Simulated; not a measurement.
# Mo17AlS35: results and run times by method

The system is a supercell of composition Mo17AlS35 with a charge of −1 per cell. A run at the HSE06 level (53 atoms, 1×1×1 shifted k mesh) needed 83 s, on 8 threads of an AMD EPYC 9R45 (Zen 5), building on an earlier run. Every run below took under five minutes.

Cell: 53 atoms, edges of 9.367, 9.367 and 12.083 Å, angles of 90°, 90° and 120°, 17.32 Å³ per atom. Single points with forces, computed with an electronic-structure code. Settings: a 1×1×1 shifted k mesh; no spin polarisation. Each one ran with 8 threads of an AMD EPYC 9R45 (Zen 5).
- PBE (plane waves to 550 eV with PAW (an earlier set)): 8.2 s; gap 0.55 eV, largest force 0.014 eV/Å
- r²SCAN (plane waves to 500 eV with PAW (an earlier set)): 9.6 s; gap 0.65 eV, largest force 0.250 eV/Å
- HSE06 (plane waves to 420 eV with PAW (an earlier set); started from an earlier run; also populations and analysis of states): 83 s; largest force 0.600 eV/Å

No ratio to PBE is drawn for r²SCAN or HSE06, since the runs differ in settings. At one k point in this cell, the results of HSE06 may be off.

The HSE06 run was launched with `dft run input.yaml --threads 8 --pin off --max-ram 18841MiB --backend cpu --events-out ev --progress --plain --runs-dir out`.

Each time is the wall time of a single run on a shared host, where other jobs can slow it. The times of the program are those of a development build of December 2026. Gaps lie between the cell's highest filled and lowest empty level on the k mesh. The 1×1×1 mesh is coarse, and a denser one would cost more. The results hold for the settings shown, and need not be converged.
